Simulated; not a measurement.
# The cost of calculations on BNH4OCl2

BNH4OCl2 has 9 atoms, and is taken here as neutral and with spin multiplicity 1. A geometry optimisation at the PBE0/def2-SVP level (98 basis functions) finished in 21 s, on 2 threads of an AMD EPYC 7R43 (Zen 3).

Neighbour distances at the start: B–Cl 1.75 to 1.77 Å, B–N 1.47 Å, O–H 0.97 to 0.98 Å, N–H 1.01 Å. No bond of normal length joins BNH2Cl2 and H2O, which come within 2.26 Å. Geometry optimisation, computed with an electronic-structure code. Settings: def2-SVP (98 functions). PBE0 took 21 s on 2 threads of an AMD EPYC 7R43 (Zen 3). Result: energy −1076.88397 hartree, dipole 3.68 D.

Neighbour distances at the start: B–Cl 1.76 to 1.77 Å, B–N 1.48 Å, O–H 0.97 to 0.99 Å, N–H 1.01 Å. No bond of normal length joins BNH2Cl2 and H2O, which come within 2.26 Å. Geometry optimisation, computed with an electronic-structure code. Settings: 6-31G* (91 functions). r²SCAN-D4 took 2.3 min on 2 threads of an Arm Neoverse V2. Result: energy −1077.57376 hartree, dipole 1.40 D.

The PBE0/def2-SVP run was launched with `dft run input.yaml --threads 2 --pin off --max-ram 3072MiB --backend cpu --events-out ev --progress --plain --runs-dir out`.

Each time is the wall time of a single run on a host shared with other jobs, which makes it rough. The program was a development build of December 2026, and later builds may differ in speed. Unless noted, its times include a search for a lower state from other starts. Results belong to these settings; their convergence is not shown here.
